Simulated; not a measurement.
# K4F4 at 9 levels of theory: results, times and hardware

K4F4 has 8 atoms, and is taken here as neutral and with spin multiplicity 1. A run at the RPA@PBE/def2-TZVP level (256 basis functions) finished in 17 s, on 4 threads of an Arm Neoverse V1, building on an earlier run.

Neighbour distances: K–K 3.62 Å, K–F 2.47 Å. Single points, run with an electronic-structure code. Settings: no search from other starts. Each one ran with 4 threads of an Arm Neoverse V1.

| Method | Basis | Energy (hartree) | Correlation energy (hartree) | HOMO–LUMO gap (eV) | Wall time | Notes |
| --- | --- | --- | --- | --- | --- | --- |
| PBE-D4 | def2-TZVP (256 functions) | −2798.42489 | – | 4.75 | 7.5 s | started from an earlier run; also forces |
| B97M-V | def2-TZVP (256 functions) | −2798.91145 | – | 5.32 | 32 s | started from an earlier run |
| r²SCAN-D4 | def2-TZVP (256 functions) | −2799.37255 | – | 5.68 | 14 s | started from an earlier run |
| HF | STO-3G (72 functions) | −2764.69500 | – | 11.61 | 0.50 s |  |
| CAM-B3LYP-D4 | def2-TZVP (256 functions) | −2799.69941 | – | 9.04 | 12 s | started from an earlier run |
| PBE0-D4 | def2-TZVP (256 functions) | −2798.60526 | – | 7.09 | 13 s | started from an earlier run |
| ωB97X-V | def2-TZVP (256 functions) | −2799.21473 | – | 10.60 | 30 s | started from an earlier run |
| MP2 | def2-TZVP (256 functions) | −2796.67245 | −1.73858 | – | 8.5 s | 24 frozen orbitals; started from an earlier run |
| RPA@PBE | def2-TZVP (256 functions) | −2797.42748 | −2.57532 | – | 17 s | 24 frozen orbitals; started from an earlier run |

No ratio to PBE-D4/def2-TZVP is drawn for the higher levels, since the runs differ in settings.

The RPA@PBE/def2-TZVP run was launched with `dft run in.yaml --threads 4 --pin off --events-out ev --progress --plain --max-ram 4787MiB`.

Each time is the wall time of a single run on a host shared with other jobs, which makes it rough. The times of the program are those of a development build of December 2026. The results hold for the settings shown, and need not be converged.
